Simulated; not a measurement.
CH6BGaOSeSi: results and run times by method

CH6BGaOSeSi has 12 atoms, and is taken here with a charge of +1 and with spin multiplicity 2. A run at the CCSD(T)/def2-TZVPP level (315 basis functions) needed 78 s, on one NVIDIA H100 GPU and 2 threads of an AMD EPYC 7R13 (Zen 3).

Neighbour distances include: C–Se 1.77 Å, Ga–O 1.82 Å, Ga–B 2.14 Å, Si–C 1.91 Å. Single points, run with an electronic-structure code. Settings: unrestricted. Each run used one NVIDIA H100 GPU and 2 threads of an AMD EPYC 7R13 (Zen 3).

Method     Basis                       Energy (hartree)  Correlation energy (hartree)  Wall time  Notes
PBE-D4     def2-TZVPP (315 functions)  −4756.50473       –                             11 s
r²SCAN-D4  def2-TZVPP (315 functions)  −4757.34767       –                             13 s
B3LYP-D4   def2-TZVPP (315 functions)  −4757.59265       –                             10 s
PBE0-D4    def2-TZVPP (315 functions)  −4756.65081       –                             9.0 s
ωB97M-V    def2-TZVPP (315 functions)  −4757.14071       –                             16 s
B2PLYP     def2-TZVPP (315 functions)  −4756.48273       –                             15 s       26 frozen orbitals
MP2        def2-QZVPP (599 functions)  −4754.51051       −1.68186                      23 s       26 frozen orbitals
CCSD(T)    def2-TZVPP (315 functions)  −4753.90802       −1.18249                      78 s       26 frozen orbitals

No ratio to PBE-D4/def2-TZVPP is drawn for the higher levels, because of different settings or searches for a lower state.

The CCSD(T)/def2-TZVPP run was launched with:
    dft run in.yaml --threads 2 --pin off --events-out ev --progress --plain --max-ram 32768MiB --backend cuda --devices 0, --max-vram 18GiB

Each time is the wall time of a single run on a host shared with other jobs, which makes it rough. Other jobs may have used the GPU too. The program was a development build of December 2026, and later builds may differ in speed. Unless noted, its times include a search for a lower state from other starts. The results hold for the settings shown, and need not be converged.
